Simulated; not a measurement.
# Zr7GeO16 at 3 levels of theory: results, times and hardware

The system is a supercell of composition Zr7GeO16. A run at the HSE06 level (24 atoms, 1×1×1 shifted k mesh) took 29 s, on one NVIDIA H100 GPU and 2 threads of an AMD EPYC 7R13 (Zen 3), building on an earlier run. Every run below took under a minute.

Cell: 24 atoms, edges of 7.358 Å, angles of 121°, 121° and 88.2°, 11.55 Å³ per atom. Single points with forces, computed with an electronic-structure code. Settings: a 1×1×1 shifted k mesh; no spin polarisation. Hardware for each run: one NVIDIA H100 GPU and 2 threads of an AMD EPYC 7R13 (Zen 3).

| Method | Basis | Gap (eV) | Largest force (eV/Å) | Wall time | Notes |
| --- | --- | --- | --- | --- | --- |
| PBE | PAW (an earlier set), 550 eV | 4.07 | 0.008 | 23 s |  |
| r²SCAN | PAW (an earlier set), 500 eV | 4.55 | 0.425 | 15 s |  |
| HSE06 | PAW (an earlier set), 420 eV | 5.75 | 0.436 | 29 s | started from an earlier run; also populations and analysis of states |

No ratio to PBE is drawn for r²SCAN or HSE06, since the runs differ in settings.

Each time is the wall time of a single run on a host shared with other jobs, which makes it rough. Other jobs may have used the GPU too. The times of the program are those of a development build of December 2026. Gaps lie between the cell's highest filled and lowest empty level on the k mesh. The 1×1×1 mesh is coarse, and a denser one would cost more. Results belong to these settings; their convergence is not shown here.
